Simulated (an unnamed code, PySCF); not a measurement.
# What MP2 cost for C4H6S

C4H6S (SMILES C#CC(C)S) has 11 atoms, and is taken here as neutral and with spin multiplicity 3, which need not be its ground state. A run at the MP2/cc-pVDZ level (104 basis functions) finished in 30 s in PySCF, on 1 thread of an Arm Neoverse V1.

Neighbour distances: C–S 1.86 Å, C–C 1.20 to 1.52 Å, S–H 1.33 Å, C–H 1.05 to 1.09 Å. Single point, computed with the unnamed code. Settings: def2-SVP (104 functions); unrestricted; no search from other starts; r²SCAN-D4. Result: energy −553.59733 hartree.

Neighbour distances: C–S 1.86 Å, C–C 1.20 to 1.52 Å, S–H 1.33 Å, C–H 1.05 to 1.09 Å. Single point, run with PySCF 2.14.0. Settings: cc-pVDZ (104 functions); unrestricted. MP2 (9 frozen orbitals) took 30 s on 1 thread of an Arm Neoverse V1. Result: energy −552.90855 hartree, correlation energy −0.65293 hartree.

The MP2/cc-pVDZ run was launched with `OMP_NUM_THREADS=1 python input.py`.

Times are wall-clock times, each measured once on a shared host, where other jobs can slow it. Results belong to these settings; their convergence is not shown here.
